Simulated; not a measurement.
# AlNH5F: results and run times by method

AlNH5F has 8 atoms, and is taken here as neutral and with spin multiplicity 1. A geometry optimisation at the PBE0/def2-SVP level (71 basis functions) took 12 s, on 1 thread of an Intel Xeon 6975P-C (Granite Rapids). Every run below took under a minute.

Neighbour distances at the start: Al–F 1.69 Å, Al–H 1.58 Å, N–H 1.02 to 1.04 Å. No bond of normal length joins AlH2F and NH3, which come within 2.13 Å. Geometry optimisation, computed with an electronic-structure code. Settings: def2-SVP (71 functions). PBE0 took 12 s on 1 thread of an Intel Xeon 6975P-C (Granite Rapids). Result: energy −399.65080 hartree, dipole 5.77 D.

Neighbour distances at the start: Al–F 1.77 Å, Al–H 1.61 Å, N–H 1.01 to 1.02 Å. No bond of normal length joins AlH2F and NH3, which come within 2.18 Å. Geometry optimisation, run with an electronic-structure code. Settings: 6-31G (41 functions). PBE-D4 took 16 s on 1 thread of an Intel Xeon Platinum 8375C (Ice Lake). Result: energy −399.74358 hartree, dipole 5.73 D.

The PBE0/def2-SVP run was launched with `dft run input.yaml --threads 1 --pin off --max-ram 2048MiB --backend cpu --events-out ev --progress --plain --runs-dir out`.

Each time is the wall time of a single run on a host shared with other jobs, which makes it rough. The times of the program are those of a development build of December 2026. Unless noted, its times include a search for a lower state from other starts. The results hold for the settings shown, and need not be converged.
